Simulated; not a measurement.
# What HF and r²SCAN cost for C5H5ClN2O

C5H5ClN2O (SMILES C=COc1cnc(Cl)[nH]1) has 14 atoms, and is taken here as neutral and with spin multiplicity 1. A run at the r²SCAN-D4/def2-SVP level (155 basis functions) took 2.8 s, on 4 threads of an Arm Neoverse V1. Every run below took under ten seconds.

Neighbour distances include: C–Cl 1.69 Å, C–O 1.35 to 1.37 Å, C–N 1.30 to 1.38 Å, C–C 1.32 to 1.37 Å. Single points, computed with an electronic-structure code. Each run used 4 threads of an Arm Neoverse V1.
- r²SCAN-D4 (def2-SVP, 155 functions; no search from other starts): 2.8 s; energy −837.76251 hartree
- HF (STO-3G, 54 functions): 0.30 s; energy −825.75703 hartree

No cost ratio is given, since the runs differ in settings.

The r²SCAN-D4/def2-SVP run was launched with `dft run input.yaml --threads 4 --pin off --max-ram 7830MiB --events-out events.jsonl --progress --plain --runs-dir runs`.

Times are wall-clock times, each measured once on a host shared with other jobs, which makes it rough. The times of the program are those of a development build of December 2026. Unless noted, its times include a search for a lower state from other starts. Results belong to these settings; their convergence is not shown here.
